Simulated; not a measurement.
# How long does HSE06 take for K4BeP2?

The system is a crystal of composition K4BeP2. A run at the HSE06 level (7 atoms, 4×4×4 k mesh) took 2.9 min, on 2 threads of an AMD EPYC 9R45 (Zen 5).

Cell: 7 atoms, space group R-3m, edges of 8.919 Å, angles of 36°, 31.28 Å³ per atom. Single points with forces, stress, DOS, Bader charges, populations and fields on a grid, run with an electronic-structure code. Settings: plane waves to 420 eV with PAW (an earlier set); no spin polarisation. Each one ran with 2 threads of an AMD EPYC 9R45 (Zen 5).

| Method | k mesh | Gap (eV) | Pressure (GPa) | Largest force (eV/Å) | Wall time | Notes |
| --- | --- | --- | --- | --- | --- | --- |
| PBEsol | 6×6×6 | 1.17 | 0.0 | 0.004 | 25 s | also bands on a path |
| HSE06 | 4×4×4 | 1.91 | 0.5 | 0.162 | 2.9 min | also bands on a path |
| PBE0 | 4×4×4 | 2.57 | 0.5 | 0.170 | 74 s |  |

No ratio to PBEsol is drawn for HSE06 or PBE0, since the runs differ in settings.

The HSE06 run was launched with `dft run input.yaml --threads 2 --pin off --max-ram 5632MiB --backend cpu --events-out ev --progress --plain --runs-dir out`.

Times are wall-clock times, each measured once on a shared host, where other jobs can slow it. The times of the program are those of a development build of December 2026. Gaps are read on the k mesh, which can miss the band edges. Results belong to these settings; their convergence is not shown here.
